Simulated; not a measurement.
# What PBE and CCSD(T) cost for C4H11BO

C4H11BO has 17 atoms, and is taken here as neutral and with spin multiplicity 1. A run at the CCSD(T)/def2-SVP level (139 basis functions) finished in 24 s, on 4 threads of an Arm Neoverse V2, building on an earlier run.

Neighbour distances include: C–O 1.42 Å, B–O 1.36 Å, C–C 1.52 Å, B–C 1.57 to 1.59 Å. Single points, run with an electronic-structure code. Settings: no search from other starts. Each run used 4 threads of an Arm Neoverse V2.

| Method | Basis | Energy (hartree) | Correlation energy (hartree) | HOMO–LUMO gap (eV) | Dipole (D) | Wall time | Notes |
| --- | --- | --- | --- | --- | --- | --- | --- |
| PBE-D4 | def2-TZVP (252 functions) | −258.93588 | – | 6.21 | – | 2.2 s | started from an earlier run |
| r²SCAN-D4 | def2-TZVP (252 functions) | −259.12637 | – | 6.89 | 1.36 | 5.5 s | started from an earlier run; also forces |
| HF | 6-31G (76 functions) | −257.38033 | – | 16.31 | – | 0.35 s |  |
| CAM-B3LYP-D4 | def2-TZVP (252 functions) | −259.15576 | – | 11.03 | – | 3.7 s | started from an earlier run |
| PBE0-D4 | def2-TZVP (252 functions) | −258.97349 | – | 8.69 | – | 3.3 s | started from an earlier run |
| ωB97X-V | def2-TZVP (252 functions) | −259.20679 | – | 13.04 | – | 9.0 s | started from an earlier run |
| PBE-QIDH | def2-TZVP (252 functions) | −258.91961 | – | – | – | 6.5 s | 6 frozen orbitals; started from an earlier run |
| MP2 | def2-TZVP (252 functions) | −258.59862 | −1.01436 | – | – | 3.5 s | 6 frozen orbitals; started from an earlier run |
| RPA@PBE | def2-TZVP (252 functions) | −259.21381 | −1.68889 | – | – | 7.0 s | 6 frozen orbitals; started from an earlier run |
| CCSD(T) | def2-SVP (139 functions) | −258.24566 | −0.94541 | – | – | 24 s | 6 frozen orbitals; started from an earlier run |

No ratio to PBE-D4/def2-TZVP is drawn for the higher levels, because of different settings or a start from an earlier run.

The CCSD(T)/def2-SVP run was launched with `dft run in.yaml --threads 4 --pin off --events-out ev --progress --plain --max-ram 4787MiB`.

Times are wall-clock times, each measured once on a shared host, where other jobs can slow it. The times of the program are those of a development build of December 2026. Results belong to these settings; their convergence is not shown here.
